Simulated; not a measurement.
Timings for C6H10Ti: PBE, PBE0 and more

C6H10Ti has 17 atoms, and is taken here as neutral and with spin multiplicity 3, which need not be its ground state. A run at the PBE0-D4/def2-TZVP level (291 basis functions) needed 2.6 min, on 4 threads of an Arm Neoverse N1. Every run below took under five minutes.

Neighbour distances: Ti–C 2.33 to 2.34 Å, C–C 1.42 to 1.50 Å, Ti–H 1.72 Å, C–H 1.10 to 1.11 Å. Single points, computed with an electronic-structure code. Settings: def2-TZVP (291 functions); unrestricted; no search from other starts. Hardware for each run: 4 threads of an Arm Neoverse N1.

Method     Energy (hartree)  Wall time  Notes
PBE-D4     −1083.52754       46 s       started from an earlier run
r²SCAN-D4  −1083.88249       94 s       started from an earlier run
PBE0-D4    −1083.56664       2.6 min

No ratio to PBE-D4 is drawn for r²SCAN-D4 or PBE0-D4, because of different settings or a start from an earlier run.

The PBE0-D4 run was launched with:
    dft run in.yaml --threads 4 --pin off --events-out ev --progress --plain --max-ram 4787MiB

Each time is the wall time of a single run on a host shared with other jobs, which makes it rough. The program was a development build of December 2026, and later builds may differ in speed. The results hold for the settings shown, and need not be converged.
